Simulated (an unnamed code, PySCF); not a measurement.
O2 at 21 levels of theory: results, times and hardware

O2 has 2 atoms, and is taken here with a charge of +1 and with spin multiplicity 2. A run at the CCSDT(Q)/cc-pVTZ level (60 basis functions) took 15 s in the unnamed code, on one NVIDIA H100 GPU and 2 threads of an AMD EPYC 7R13 (Zen 3).

Neighbour distances: O–O 1.10 Å. Single points, run with the unnamed code.

Method    Basis                       Energy (hartree)  Correlation energy (hartree)  Wall time  Hardware                                            Notes
BLYP      def2-QZVPP (114 functions)  −149.94450        –                             1.6 s      1 thread, Arm Neoverse V2                           unrestricted
PBE       def2-QZVPP (114 functions)  −149.80750        –                             1.4 s      1 thread, Arm Neoverse V2                           unrestricted
B97M-V    def2-QZVPP (114 functions)  −149.89468        –                             6.0 s      1 thread, Arm Neoverse V2                           unrestricted
r²SCAN    def2-QZVPP (114 functions)  −149.87461        –                             3.4 s      1 thread, Arm Neoverse V2                           unrestricted
HF        def2-QZVPP (114 functions)  −149.25139        –                             1.5 s      1 thread, Arm Neoverse V2                           unrestricted
B3LYP     def2-QZVPP (114 functions)  −149.93796        –                             1.2 s      1 thread, Arm Neoverse V2                           unrestricted
PBE0      def2-QZVPP (114 functions)  −149.78861        –                             1.2 s      1 thread, Arm Neoverse V2                           unrestricted
ωB97M-V   def2-QZVPP (114 functions)  −149.90913        –                             3.5 s      1 thread, Arm Neoverse V2                           unrestricted
B2PLYP    def2-QZVPP (114 functions)  −149.86757        –                             3.1 s      1 thread, Arm Neoverse V2                           2 frozen orbitals; unrestricted
RPA@PBE   cc-pVDZ (28 functions)      −149.69298        −0.52816                      0.52 s     1 thread, AMD EPYC 7R13 (Zen 3)                     2 frozen orbitals; unrestricted
CCSD(T)   def2-QZVPP (114 functions)  −149.73224        −0.48085                      4.2 s      4 threads, Arm Neoverse V2                          2 frozen orbitals; unrestricted
CCSDT(Q)  cc-pVTZ (60 functions)      −149.69344        −0.45692                      15 s       1 × NVIDIA H100 + 2 threads, AMD EPYC 7R13 (Zen 3)  2 frozen orbitals; unrestricted
CCSDTQ    cc-pVDZ (28 functions)      −149.55991        −0.38740                      36 s       1 × NVIDIA H100 + 2 threads, AMD EPYC 7R13 (Zen 3)  2 frozen orbitals; restricted open-shell

No ratio to PBE/def2-QZVPP is drawn for the higher levels, because of different hardware or settings or searches for a lower state. ⟨S²⟩ of the unrestricted determinant reaches 1.05, against 0.75 for a pure spin state. The T1 diagnostic reaches 0.072, so coupled cluster is less dependable here than usual. A busy host probably lengthened the run of CCSDT(Q)/cc-pVTZ.

Neighbour distances: O–O 1.10 Å. Single points, run with PySCF 2.14.0 (with in-house routines). Settings: unrestricted.

Method         Basis                           Energy (hartree)  Correlation energy (hartree)  Notes
BP86-D3(BJ)    def2-TZVP (62 functions)        −149.94572        –                             density fitting
r²SCAN-D3(BJ)  def2-TZVP (62 functions)        −149.86664        –                             density fitting
HF             jun-cc-pV(T+d)Z (78 functions)  −149.23206        –                             density fitting
HSE06          def2-TZVP (62 functions)        −149.79438        –                             density fitting
MP2            jun-cc-pV(T+d)Z (78 functions)  −149.68304        −0.45086                      2 frozen orbitals
CCSD(T)        jun-cc-pV(T+d)Z (78 functions)  −149.69444        −0.46225                      2 frozen orbitals

No ratio to BP86-D3(BJ)/def2-TZVP is drawn for the higher levels, because of different hardware or settings or a very short run. MP2/jun-cc-pV(T+d)Z gives 98 % of the correlation energy of CCSD(T)/jun-cc-pV(T+d)Z.

The starting geometry is the same as just above. Geometry optimisations, run with the unnamed code. Settings: def2-TZVPP (62 functions); unrestricted. Each one ran with 1 thread of an Intel Xeon at 2.5 GHz (Skylake/Cascade Lake).

Method     Energy (hartree)  Wall time  Notes
PBE-D4     −149.80035        10 s
r²SCAN-D4  −149.86689        12 s
B3LYP-D4   −149.93005        7.5 s
B2PLYP     −149.85181        30 s       2 frozen orbitals

No ratio to PBE-D4 is drawn for r²SCAN-D4, B3LYP-D4 or B2PLYP, because of possibly different numbers of steps.

Another geometry was used too. Neighbour distances: O–O 1.19 Å. Single points, computed with the unnamed code. Settings: cc-pVDZ (28 functions). Hardware for each run: 1 thread of an Arm Neoverse V1.

Method          Energy (hartree)  Wall time  Notes
PBE             −149.74184        0.51 s     unrestricted
SC-NEVPT2(7,5)  −149.53236        0.48 s     frozen core; restricted open-shell; no search from other starts; also forces

No cost ratio is given, since the runs differ in settings.

The CCSDT(Q)/cc-pVTZ run was launched with:
    dft run in.yaml --threads 2 --pin off --events-out ev --progress --plain --max-ram 16896MiB --backend cuda --devices 0, --max-vram 18GiB

Each time is the wall time of a single run on a shared host, where other jobs can slow it. Other jobs may have used the GPU too. The times of the unnamed code are those of a development build of December 2026. Unless noted, its times include a search for a lower state from other starts. The results hold for the settings shown, and need not be converged.
